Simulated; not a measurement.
# BI3: results and run times by method

The system is a periodic cell of composition BI3. A relaxation of cell and atoms at the r²SCAN+rVV10 level (8 atoms, 4×4×4 k mesh) needed 1.8 min, on 4 threads of an Arm Neoverse V1.

Starting cell: 8 atoms, edges of 8.437 Å, angles of 48.6°, 38.77 Å³ per atom. Relaxation of cell and atoms, computed with an electronic-structure code. Settings: plane waves to 500 eV with PAW; a 4×4×4 k mesh; no spin polarisation. r²SCAN+rVV10 took 1.8 min on 4 threads of an Arm Neoverse V1. Result: relaxed volume 38.08 Å³/atom, gap 2.79 eV.

Starting cell: 8 atoms, space group R-3, edges of 8.272 Å, angles of 53.9°, 42.91 Å³ per atom. Relaxation of cell and atoms, computed with an electronic-structure code. Settings: plane waves to 420 eV with PAW; a 4×4×4 k mesh; no spin polarisation. PBEsol took 94 s on 4 threads of an Arm Neoverse V1. Result: relaxed volume 38.77 Å³/atom, gap 2.43 eV.

The r²SCAN+rVV10 run was launched with `dft run input.yaml --threads 4 --pin off --max-ram 4608MiB --backend cpu --events-out ev --progress --plain --runs-dir out`.

Each time is the wall time of a single run on a shared host, where other jobs can slow it. The times of the program are those of a development build of December 2026. Gaps are read on the k mesh, which can miss the band edges. Results belong to these settings; their convergence is not shown here.
